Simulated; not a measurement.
# The cost of calculations on CH5BeNaSn

CH5BeNaSn has 9 atoms, and is taken here as neutral and with spin multiplicity 1. A run at the r²SCAN-D4/def2-SVP level (89 basis functions) finished in 0.88 s, on 2 threads of an Intel Xeon 6975P-C (Granite Rapids). Every run below took under ten seconds.

Neighbour distances include: Na–Sn 3.24 Å, Sn–C 1.94 Å, Be–Sn 2.90 Å, Na–C 2.49 Å. No bond of normal length joins CH3BeNaSn, H and H, which come within 0.80 Å. Single points, run with an electronic-structure code. Hardware for each run: 2 threads of an Intel Xeon 6975P-C (Granite Rapids).
- r²SCAN-D4 (def2-SVP, 89 functions; no search from other starts; core potential): 0.88 s; energy −432.25776 hartree
- HF (STO-3G, 51 functions): 0.34 s; energy −6177.76802 hartree

No cost ratio is given, since the runs differ in settings.

The r²SCAN-D4/def2-SVP run was launched with `dft run input.yaml --threads 2 --pin off --max-ram 4350MiB --events-out events.jsonl --progress --plain --runs-dir runs`.

Times are wall-clock times, each measured once on a shared host, where other jobs can slow it. The program was a development build of December 2026, and later builds may differ in speed. Unless noted, its times include a search for a lower state from other starts. The results hold for the settings shown, and need not be converged.
